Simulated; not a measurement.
C3H10GeO4 at 11 levels of theory: results, times and hardware

C3H10GeO4 (SMILES C[O][Ge]([OH])([O]C)[O]C) has 18 atoms, and is taken here as neutral and with spin multiplicity 1. A run at the CCSD(T)/def2-TZVPP level (405 basis functions) needed 24 s, on one NVIDIA H100 GPU and 5 threads of an AMD EPYC 7R13 (Zen 3). Every run below took under a minute.

Neighbour distances: Ge–O 1.75 to 1.76 Å, C–O 1.41 Å, O–H 0.96 Å, C–H 1.09 to 1.10 Å. Single points, run with an electronic-structure code. Each run used one NVIDIA H100 GPU and 5 threads of an AMD EPYC 7R13 (Zen 3).

Method     Basis                       Energy (hartree)  Correlation energy (hartree)  HOMO–LUMO gap (eV)  Dipole (D)  Wall time  Notes
BLYP-D4    def2-TZVPP (405 functions)  −2498.45615       –                             5.44                –           4.2 s
revPBE-D4  def2-TZVPP (405 functions)  −2498.22432       –                             5.58                –           6.5 s
B97M-V     def2-TZVPP (405 functions)  −2498.01012       –                             6.24                –           4.9 s
r²SCAN-D4  def2-TZVPP (405 functions)  −2498.26537       –                             6.28                0.24        5.5 s      also forces
HSE06-D4   def2-TZVPP (405 functions)  −2497.74900       –                             7.39                –           5.5 s
LC-ωPBE    def2-TZVPP (405 functions)  −2497.97119       –                             13.30               –           4.4 s
PBE0-D4    def2-TZVPP (405 functions)  −2497.76963       –                             8.17                –           6.0 s
PBE-QIDH   def2-TZVPP (405 functions)  −2497.38335       –                             –                   –           7.0 s      16 frozen orbitals
MP2        def2-QZVPP (788 functions)  −2496.66627       −2.09669                      –                   –           13 s       16 frozen orbitals
RPA@PBE    def2-TZVPP (405 functions)  −2497.09353       −2.70126                      –                   –           11 s       16 frozen orbitals
CCSD(T)    def2-TZVPP (405 functions)  −2496.33350       −1.82655                      –                   –           24 s       16 frozen orbitals

No ratio to BLYP-D4/def2-TZVPP is drawn for the higher levels, because of different settings or a GPU on a shared host.

The CCSD(T)/def2-TZVPP run was launched with:
    dft run in.yaml --threads 5 --pin off --events-out ev --progress --plain --max-ram 66560MiB --backend cuda --devices 0, --max-vram 37GiB

Each time is the wall time of a single run on a shared host, where other jobs can slow it. Other jobs may have used the GPU too. The times of the program are those of a development build of December 2026. Unless noted, its times include a search for a lower state from other starts. The results hold for the settings shown, and need not be converged.
